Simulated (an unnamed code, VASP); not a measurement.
# Timings for Na2TlCl3: r²SCAN

The system is a crystal of composition Na2TlCl3. A relaxation of cell and atoms at the r²SCAN+rVV10 level (6 atoms, 6×6×2 k mesh) finished in 68 min in VASP, with 1 MPI rank on an Intel Xeon.

Starting cell: 6 atoms, space group P-3m1, edges of 4.071, 4.071 and 10.434 Å, angles of 90°, 90° and 120°, 24.95 Å³ per atom. Relaxation of cell and atoms, run with VASP 6.6.1. Settings: plane waves to 550 eV with PAW (Cl, Na_pv, Tl_d); a 6×6×2 k mesh; no spin polarisation. r²SCAN+rVV10 took 68 min with 1 MPI rank on an Intel Xeon. Result: relaxed volume 24.53 Å³/atom, gap 3.49 eV.

The time of r²SCAN+rVV10 includes a first relaxation with PBE, which took 9.7 min.

Starting cell: 12 atoms, space group P1, edges of 8.092, 4.151 and 10.347 Å, angles of 89.9°, 88.7° and 120.5°, 24.93 Å³ per atom. Relaxation of cell and atoms, run with the unnamed code. Settings: plane waves to 420 eV with PAW; a 6×6×2 k mesh; no spin polarisation; PBEsol. Result: relaxed volume 24.97 Å³/atom, gap 3.29 eV.

Each step of the r²SCAN+rVV10 run was launched with `mpirun -np 1 vasp_std > vasp.out`.

Times are wall-clock times, each measured once on a host shared with other jobs, which makes it rough. Gaps are read on the k mesh, which can miss the band edges. Results belong to these settings; their convergence is not shown here.
